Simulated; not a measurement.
How long does RPA@PBE take for C12H16Nb?

C12H16Nb has 29 atoms, and is taken here as neutral and with spin multiplicity 2. A run at the RPA@PBE/def2-TZVP level (508 basis functions) took 14 s, on one NVIDIA H100 GPU and 2 threads of an AMD EPYC 7R13 (Zen 3), building on an earlier run. Every run below took under a minute.

Neighbour distances: Nb–C 2.36 to 2.43 Å, C–C 1.43 to 1.50 Å, Nb–H 1.77 Å, C–H 1.10 to 1.11 Å. Single points, run with an electronic-structure code. Settings: unrestricted; no search from other starts. Each run used one NVIDIA H100 GPU and 2 threads of an AMD EPYC 7R13 (Zen 3).

Method     Basis                      Energy (hartree)  Correlation energy (hartree)  Dipole (D)  Wall time  Notes
PBE-D4     def2-TZVP (508 functions)  −523.52268        –                             –           7.5 s      density fitting; core potential; started from an earlier run
r²SCAN-D4  def2-TZVP (508 functions)  −523.85977        –                             –           11 s       density fitting; core potential; started from an earlier run
HF         STO-3G (103 functions)     −4174.25269       –                             –           2.9 s
HSE06-D4   def2-TZVP (508 functions)  −523.51651        –                             –           8.0 s      density fitting; core potential; started from an earlier run
LC-ωPBE    def2-TZVP (508 functions)  −523.77846        –                             –           8.0 s      density fitting; core potential; started from an earlier run
PBE0-D4    def2-TZVP (508 functions)  −523.54734        –                             1.73        11 s       density fitting; core potential; started from an earlier run; also forces
MP2        def2-TZVP (508 functions)  −522.65258        −2.39469                      –           9.0 s      12 frozen orbitals; core potential; started from an earlier run
RPA@PBE    def2-TZVP (508 functions)  −523.82634        −3.69826                      –           14 s       12 frozen orbitals; core potential; started from an earlier run

No ratio to PBE-D4/def2-TZVP is drawn for the higher levels, because of different settings or a start from an earlier run. A busy host probably lengthened the runs of MP2/def2-TZVP and RPA@PBE/def2-TZVP.

The RPA@PBE/def2-TZVP run was launched with:
    dft run in.yaml --threads 2 --pin off --events-out ev --progress --plain --max-ram 22528MiB --backend cuda --devices 0, --max-vram 18GiB

Each time is the wall time of a single run on a shared host, where other jobs can slow it. Other jobs may have used the GPU too. The times of the program are those of a development build of December 2026. Results belong to these settings; their convergence is not shown here.
